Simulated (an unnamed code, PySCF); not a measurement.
# C4H8O2 at 2 levels of theory: results, times and hardware

C4H8O2 (SMILES CCCC(=O)O) has 14 atoms, and is taken here as neutral and with spin multiplicity 3, which need not be its ground state. A run at the B3LYP-D4/def2-TZVP level (234 basis functions) finished in 12 min in PySCF, on 4 threads of an Arm Neoverse N1.

Neighbour distances: C–O 1.20 to 1.36 Å, C–C 1.51 to 1.53 Å, O–H 0.97 Å, C–H 1.09 to 1.10 Å. Single point, computed with PySCF 2.14.0. Settings: def2-TZVP (234 functions); unrestricted; density fitting. B3LYP-D4 took 12 min on 4 threads of an Arm Neoverse N1. Result: energy −307.66242 hartree, dipole 0.25 D.

Another geometry was used too. Neighbour distances: C–O 1.20 to 1.34 Å, C–C 1.51 to 1.53 Å, O–H 0.97 Å, C–H 1.09 Å. Single point, run with the unnamed code. Settings: def2-SVP (124 functions); unrestricted; no search from other starts. r²SCAN-D4 result: energy −307.11738 hartree.

The B3LYP-D4/def2-TZVP run was launched with `python input.py`.

Times are wall-clock times, each measured once on a shared host, where other jobs can slow it. Results belong to these settings; their convergence is not shown here.
